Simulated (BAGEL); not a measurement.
# C3H6Si: results and run times by method

C3H6Si (SMILES C=C[C][SiH3]) has 10 atoms, and is taken here as neutral and with spin multiplicity 1. A run at the B3LYP/6-31G* level (72 basis functions) took 9.3 s in BAGEL, on 1 thread of an Arm Neoverse V2. Every run below took under ten seconds.

Neighbour distances: Si–C 1.82 Å, C–C 1.35 to 1.37 Å, Si–H 1.47 Å, C–H 1.07 to 1.09 Å. Single points, run with BAGEL 1.2.2. Settings: 6-31G* (72 functions); density fitting with qzvpp-jkfit. Hardware for each run: 1 thread of an Arm Neoverse V2.

| Method | Energy (hartree) | HOMO–LUMO gap (eV) | Dipole (D) | Wall time |
| --- | --- | --- | --- | --- |
| HF | −405.81648 | 7.67 | 1.53 | 1.5 s |
| B3LYP | −407.23668 | 1.23 | 1.21 | 9.3 s |
| PBE0 | −406.92723 | 1.07 | 2.94 | 8.7 s |

No ratio to HF is drawn for B3LYP or PBE0, because of a very short run.

The B3LYP run was launched with `BAGEL_NUM_THREADS=1 BAGEL calc.json > calc.out`.

Each time is the wall time of a single run on a shared host, where other jobs can slow it. The results hold for the settings shown, and need not be converged.
